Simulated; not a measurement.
# What PBE and HSE06 cost for Y3BN4

The system is a crystal of composition Y3BN4. A run at the HSE06 level (8 atoms, 6×6×2 k mesh) finished in 2.2 min, on 4 threads of an Intel Xeon Platinum 8259CL (Cascade Lake). Every run below took under five minutes.

Cell: 8 atoms, space group P3m1, edges of 3.685, 3.685 and 10.732 Å, angles of 90°, 90° and 120°, 15.77 Å³ per atom. Single points with forces, stress and bands on a path, computed with an electronic-structure code. Settings: no spin polarisation. Each run used 4 threads of an Intel Xeon Platinum 8259CL (Cascade Lake).
- PBE (plane waves to 420 eV with PAW; 12×12×4 mesh): 14 s; gap 0.43 eV, pressure 1.1 GPa, largest force 0.263 eV/Å
- r²SCAN (plane waves to 500 eV with PAW; 12×12×4 mesh): 19 s; gap 0.56 eV, pressure 0.0 GPa, largest force 0.003 eV/Å
- HSE06 (plane waves to 420 eV with PAW; 6×6×2 mesh; also fields on a grid): 2.2 min; gap 1.08 eV, pressure −1.5 GPa, largest force 0.123 eV/Å
- PBE0 (plane waves to 420 eV with PAW; 6×6×2 mesh; also fields on a grid): 2.0 min; gap 1.72 eV, pressure −1.5 GPa, largest force 0.135 eV/Å

No ratio to PBE is drawn for r²SCAN, HSE06 or PBE0, since the runs differ in settings.

Starting cell: 8 atoms, space group P3m1, edges of 3.695, 3.695 and 10.759 Å, angles of 90°, 90° and 120°, 15.90 Å³ per atom. Relaxation of cell and atoms, run with an electronic-structure code. Settings: plane waves to 500 eV with PAW; a 12×12×2 k mesh; no spin polarisation. r²SCAN took 47 s on 4 threads of an Intel Xeon Platinum 8259CL (Cascade Lake). Result: relaxed volume 15.77 Å³/atom, gap 0.56 eV.

The HSE06 run was launched with `dft run input.yaml --threads 4 --pin off --max-ram 6451MiB --backend cpu --events-out ev --progress --plain --runs-dir out`.

Each time is the wall time of a single run on a host shared with other jobs, which makes it rough. The times of the program are those of a development build of December 2026. Gaps are read on the k mesh, which can miss the band edges. The results hold for the settings shown, and need not be converged.
